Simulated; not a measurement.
# GaN: results and run times by method

The system is a crystal of composition GaN. A relaxation of cell and atoms at the r²SCAN+rVV10 level (8 atoms, 4×8×4 k mesh) needed 54 s, on 4 threads of an Arm Neoverse V1. Every run below took under five minutes.

Starting cell: 8 atoms, space group Pnma, edges of 5.958, 3.259 and 5.377 Å, angles of 90°, 13.05 Å³ per atom. Relaxation of cell and atoms, run with an electronic-structure code. Settings: plane waves to 500 eV with PAW; a 4×8×4 k mesh; no spin polarisation. r²SCAN+rVV10 took 54 s on 4 threads of an Arm Neoverse V1. Result: relaxed volume 12.86 Å³/atom, gap 2.14 eV.

Starting cell: 8 atoms, space group Pnma, edges of 8.672, 2.898 and 3.638 Å, angles of 90°, 11.43 Å³ per atom. Relaxation of cell and atoms, run with an electronic-structure code. Settings: plane waves to 420 eV with PAW; a 4×8×6 k mesh; no spin polarisation. PBEsol took 2.6 min on 4 threads of an Arm Neoverse V1. Result: relaxed volume 13.05 Å³/atom, gap 1.71 eV.

The r²SCAN+rVV10 run was launched with `dft run input.yaml --threads 4 --pin off --max-ram 4608MiB --backend cpu --events-out ev --progress --plain --runs-dir out`.

Each time is the wall time of a single run on a shared host, where other jobs can slow it. The program was a development build of December 2026, and later builds may differ in speed. Gaps are read on the k mesh, which can miss the band edges. The results hold for the settings shown, and need not be converged.
